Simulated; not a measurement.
# CaAu2: results and run times by method

The system is a crystal of composition CaAu2. A relaxation of cell and atoms at the r²SCAN level (6 atoms, 8×8×8 k mesh) finished in 55 s, on 1 thread of a virtual AMD Turin (Zen 5).

Starting cell: 6 atoms, space group Fd-3m, edges of 5.715 Å, angles of 60°, 21.99 Å³ per atom. Relaxations of cell and atoms, run with an electronic-structure code. Settings: an 8×8×8 k mesh; no spin polarisation.
- PBE (plane waves to 420 eV with PAW; also fields on a grid): 43 s on 1 thread of an Intel Xeon Platinum 8375C (Ice Lake); relaxed volume 21.83 Å³/atom, no gap
- r²SCAN (plane waves to 500 eV with PAW): 55 s on 1 thread of a virtual AMD Turin (Zen 5); relaxed volume 21.23 Å³/atom, no gap

No cost ratio is given, since the runs differ in hardware and settings.

The r²SCAN run was launched with `dft run input.yaml --threads 1 --pin off --max-ram 3072MiB --backend cpu --events-out ev --progress --plain --runs-dir out`.

Each time is the wall time of a single run on a host shared with other jobs, which makes it rough. The times of the program are those of a development build of December 2026. The results hold for the settings shown, and need not be converged.
